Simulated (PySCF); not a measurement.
# C5H5S: results and run times by method

C5H5S (SMILES c1cc[s+]cc1) has 11 atoms, and is taken here with a charge of +1 and with spin multiplicity 1. A TDDFT calculation at the CAM-B3LYP/def2-SVPD level (167 basis functions) needed 12 s in PySCF, on 1 thread of an AMD EPYC 9B14.

Neighbour distances: C–S 1.69 Å, C–C 1.38 to 1.40 Å, C–H 1.09 to 1.10 Å. TDDFT calculation with polarisability, run with PySCF 2.14.0 (with in-house routines). Settings: def2-SVPD (167 functions); density fitting; continuum solvent, dimethylsulfoxide. CAM-B3LYP (6 singlets) took 12 s on 1 thread of an AMD EPYC 9B14. Result: lowest singlet excitation 4.90 eV, HOMO–LUMO gap 8.05 eV.

Another geometry was used too. Neighbour distances: C–S 1.69 Å, C–C 1.37 to 1.39 Å, C–H 1.08 Å. NMR calculation with field gradients and a triplet excitation, run with PySCF 2.14.0 (with in-house routines). Settings: STO-3G (39 functions); density fitting. BP86 took 4.1 s on 1 thread of an Arm Neoverse V2. Result: mean C shielding 109.0 ppm, mean H shielding 23.20 ppm, HOMO–LUMO gap 4.48 eV.

Each time is the wall time of a single run on a shared host, where other jobs can slow it. The results hold for the settings shown, and need not be converged.
